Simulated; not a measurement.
# The cost of calculations on CH4BSi

CH4BSi has 7 atoms, and is taken here as neutral and with spin multiplicity 2. A run at the r²SCAN-D4/def2-SVP level (66 basis functions) needed 2.7 s, on 1 thread of an Arm Neoverse V2. Every run below took under ten seconds.

Neighbour distances: Si–C 1.75 Å, B–C 1.36 Å, Si–H 1.47 Å. No bond of normal length joins CH2BSi, H and H, which come within 0.78 Å. Single points, run with an electronic-structure code. Settings: unrestricted. Each run used 1 thread of an Arm Neoverse V2.

| Method | Basis | Energy (hartree) | Wall time | Notes |
| --- | --- | --- | --- | --- |
| r²SCAN-D4 | def2-SVP (66 functions) | −354.41242 | 2.7 s | no search from other starts |
| HF | STO-3G (23 functions) | −349.40522 | 0.40 s |  |

No ratio is drawn from the two times, since the runs differ in settings. ⟨S²⟩ of the unrestricted determinant reaches 1.51, against 0.75 for a pure spin state.

The r²SCAN-D4/def2-SVP run was launched with `dft run input.yaml --threads 1 --pin off --max-ram 2610MiB --events-out events.jsonl --progress --plain --runs-dir runs`.

Each time is the wall time of a single run on a host shared with other jobs, which makes it rough. The times of the program are those of a development build of December 2026. Unless noted, its times include a search for a lower state from other starts. The results hold for the settings shown, and need not be converged.
